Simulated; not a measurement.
# C2H6O3W: results and run times by method

C2H6O3W (SMILES C[O][W]([CH3])(=[O])=[O]) has 12 atoms, and is taken here as neutral and with spin multiplicity 1. A run at the CCSD(T)/def2-SVP level (132 basis functions) needed 10 s, on 4 threads of an AMD EPYC 9R45 (Zen 5). Every run below took under a minute.

Neighbour distances: W–O 1.71 to 1.86 Å, W–C 2.11 Å, C–O 1.41 Å, C–H 1.09 Å. Single points, computed with an electronic-structure code. Settings: core potential. Hardware for each run: 4 threads of an AMD EPYC 9R45 (Zen 5).

| Method | Basis | Energy (hartree) | Correlation energy (hartree) | HOMO–LUMO gap (eV) | Dipole (D) | Wall time | Notes |
| --- | --- | --- | --- | --- | --- | --- | --- |
| LDA | def2-TZVPP (295 functions) | −370.43962 | – | 4.53 | – | 0.80 s |  |
| BLYP-D4 | def2-TZVPP (295 functions) | −372.84067 | – | 4.54 | – | 1.2 s |  |
| B97M-V | def2-TZVPP (295 functions) | −372.82123 | – | 5.14 | – | 4.8 s |  |
| r²SCAN-D4 | def2-TZVPP (295 functions) | −372.77854 | – | 5.02 | 4.20 | 2.4 s | also forces |
| HSE06-D4 | def2-TZVPP (295 functions) | −372.52253 | – | 6.17 | – | 1.9 s |  |
| LC-ωPBE | def2-TZVPP (295 functions) | −372.70681 | – | 11.99 | – | 1.6 s |  |
| PBE0-D4 | def2-TZVPP (295 functions) | −372.53809 | – | 6.95 | – | 1.6 s |  |
| PBE-QIDH | def2-TZVPP (295 functions) | −372.39214 | – | – | – | 3.4 s | 5 frozen orbitals |
| MP2 | def2-TZVPP (295 functions) | −372.03489 | −1.58519 | – | – | 2.4 s | 5 frozen orbitals |
| RPA@PBE | def2-TZVPP (295 functions) | −372.68861 | −2.33817 | – | – | 4.0 s | 5 frozen orbitals |
| CCSD(T) | def2-SVP (132 functions) | −371.31227 | −1.27323 | – | – | 10 s | 5 frozen orbitals |

At the same numerical settings on the same kind of machine, PBE-QIDH/def2-TZVPP took about 2.8 times as long as BLYP-D4/def2-TZVPP, MP2/def2-TZVPP about 2.0 times and RPA@PBE/def2-TZVPP about 3.3 times. No ratio to BLYP-D4/def2-TZVPP is drawn for r²SCAN-D4/def2-TZVPP or CCSD(T)/def2-SVP, since the runs differ in settings.

The CCSD(T)/def2-SVP run was launched with `dft run in.yaml --threads 4 --pin off --events-out ev --progress --plain --max-ram 11315MiB`.

Times are wall-clock times, each measured once on a host shared with other jobs, which makes it rough. The times of the program are those of a development build of December 2026. Unless noted, its times include a search for a lower state from other starts. The results hold for the settings shown, and need not be converged.
